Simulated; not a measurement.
# What PBEsol and HSE06 cost for Al32As33

The system is a supercell of composition Al32As33 with a charge of −1 per cell. A run at the HSE06 level (65 atoms, 1×1×1 shifted k mesh) needed 22 s, on one NVIDIA GB200 GPU and 8 threads of an Arm Neoverse V2. Every run below took under a minute.

Cell: 65 atoms, edges of 11.348 Å, angles of 90°, 22.48 Å³ per atom. Single point with forces, populations and analysis of states, computed with an electronic-structure code. Settings: plane waves to 420 eV with PAW; a 1×1×1 shifted k mesh; no spin polarisation; symmetry off. HSE06 took 22 s on one NVIDIA GB200 GPU and 8 threads of an Arm Neoverse V2. Result: gap 1.80 eV, largest force 0.339 eV/Å.

Starting cell: 65 atoms, edges of 11.348 Å, angles of 90°, 22.48 Å³ per atom. Its atoms' positions may differ from those above. Relaxation of the atoms, run with an electronic-structure code. Further output: populations. Settings: plane waves to 420 eV with PAW; a 1×1×1 shifted k mesh; no spin polarisation; symmetry off. PBEsol took 7.6 s on one NVIDIA GB200 GPU and 8 threads of an Arm Neoverse V2. Result: gap 1.22 eV.

The HSE06 run was launched with `dft run in.yaml --threads 8 --pin off --max-ram 118750MiB --runs-dir r --events-out ev --progress --plain --backend cuda --devices 0, --max-vram 170GiB`.

Times are wall-clock times, each measured once on a host shared with other jobs, which makes it rough. Other jobs may have used the GPU too. The program was a development build of December 2026, and later builds may differ in speed. Gaps lie between the cell's highest filled and lowest empty level on the k mesh. Results belong to these settings; their convergence is not shown here.
